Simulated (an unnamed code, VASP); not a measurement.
Ag31Cl32: results and run times by method

The system is a supercell of composition Ag31Cl32 with a charge of +1 per cell. A run at the HSE06 level (63 atoms, 1×1×1 shifted k mesh) finished in 2.3 min in the unnamed code, on one NVIDIA GB300 GPU and 8 threads of an Arm Neoverse V2.

Cell: 63 atoms, edges of 10.895 Å, angles of 90°, 20.53 Å³ per atom. Single point with forces, populations and analysis of states, computed with the unnamed code. Settings: plane waves to 420 eV with PAW; a 1×1×1 shifted k mesh; spin-polarised; symmetry off. HSE06 took 2.3 min on one NVIDIA GB300 GPU and 8 threads of an Arm Neoverse V2. Result: largest force 0.120 eV/Å.

At one k point in this cell, the results of HSE06 may be off.

The cell is the same as above. Single point with forces, stress, populations and fields on a grid, computed with VASP 6.6.1. Settings: plane waves to 400 eV with PAW (Ag, Cl); a 1×1×1 shifted k mesh; spin-polarised; symmetry off; PBEsol. Result: no gap, largest force 0.037 eV/Å.

The HSE06 run was launched with:
    dft run in.yaml --threads 8 --pin off --max-ram 118750MiB --runs-dir r --events-out ev --progress --plain --backend cuda --devices 0,

Times are wall-clock times, each measured once on a host shared with other jobs, which makes it rough. Other jobs may have used the GPU too. The times of the unnamed code are those of a development build of December 2026. With spin, its times can include a search for a lower state. The 1×1×1 mesh is coarse, and a denser one would cost more. Results belong to these settings; their convergence is not shown here.
